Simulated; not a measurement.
CH4Mg: results and run times by method

CH4Mg has 6 atoms, and is taken here with a charge of −1 and with spin multiplicity 2. A run at the CCSD(T)/def2-TZVPD level (108 basis functions) needed 32 s, on 2 threads of an Arm Neoverse V1, building on an earlier run. Every run below took under a minute.

Neighbour distances: Mg–C 2.10 Å, Mg–H 1.72 Å, C–H 1.10 Å. Single points, run with an electronic-structure code. Settings: def2-TZVPD (108 functions); unrestricted. Each one ran with 2 threads of an Arm Neoverse V1.

Method     Energy (hartree)  Correlation energy (hartree)  Wall time  Notes
PBE-D4     −240.37195        –                             6.0 s      no search from other starts; started from an earlier run
r²SCAN-D4  −240.50002        –                             14 s       no search from other starts; started from an earlier run
PBE0-D4    −240.39684        –                             48 s
CCSD(T)    −240.18816        −0.43745                      32 s       2 frozen orbitals; no search from other starts; started from an earlier run

No ratio to PBE-D4 is drawn for r²SCAN-D4, PBE0-D4 or CCSD(T), because of different settings or a start from an earlier run. The highest filled level lies above zero in at least one run, where the extra charge is then held only by the finite basis.

The CCSD(T) run was launched with:
    dft run in.yaml --threads 2 --pin off --events-out ev --progress --plain --max-ram 4352MiB

Each time is the wall time of a single run on a host shared with other jobs, which makes it rough. The program was a development build of December 2026, and later builds may differ in speed. Unless noted, its times include a search for a lower state from other starts. Results belong to these settings; their convergence is not shown here.
